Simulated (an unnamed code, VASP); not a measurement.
# How long does r²SCAN take for EuAl2?

The system is a crystal of composition EuAl2. A run at the r²SCAN level (6 atoms, 6×6×6 k mesh) took 14 min in VASP, with 1 MPI rank on an AMD EPYC 9R45 (Zen 5).

Cell: 6 atoms, space group Fd-3m, edges of 5.749 Å, angles of 60°, 22.39 Å³ per atom. Single points with populations, computed with VASP 6.6.1. Settings: plane waves to 520 eV with PAW (Al, Eu); spin-polarised.

| Method | k mesh | Gap (eV) | Pressure (GPa) | Net moment (μB) | Wall time | Hardware | Notes |
| --- | --- | --- | --- | --- | --- | --- | --- |
| LDA+U | 7×7×7 | none | −3.2 | 14.30 | 8.1 min | 1 MPI rank, Intel Xeon | U = 6 eV on Eu; also field gradients |
| PBEsol | 7×7×7 | none | −3.7 | 13.96 | 8.4 min | 1 MPI rank, Intel Xeon | also field gradients |
| r²SCAN | 6×6×6 | none | −2.2 | 14.26 | 14 min | 1 MPI rank, AMD EPYC 9R45 (Zen 5) |  |

No ratio to LDA+U is drawn for r²SCAN, since the runs differ in hardware and settings. The time of r²SCAN includes a first step with PBE, which took 3.9 min.

Starting cell: 6 atoms, space group Fd-3m, edges of 5.695 Å, angles of 60°, 21.77 Å³ per atom. Relaxation of cell and atoms, run with the unnamed code. Further output: populations. Settings: plane waves to 500 eV with PAW; an 8×8×8 k mesh; spin-polarised; r²SCAN. Result: relaxed volume 21.64 Å³/atom, no gap, net moment 14.16 μB.

Each step of the r²SCAN (VASP) run was launched with `mpirun -np 1 vasp_std > vasp.out`.

Each time is the wall time of a single run on a shared host, where other jobs can slow it. Some runs may not have reached the lowest state. The results hold for the settings shown, and need not be converged.
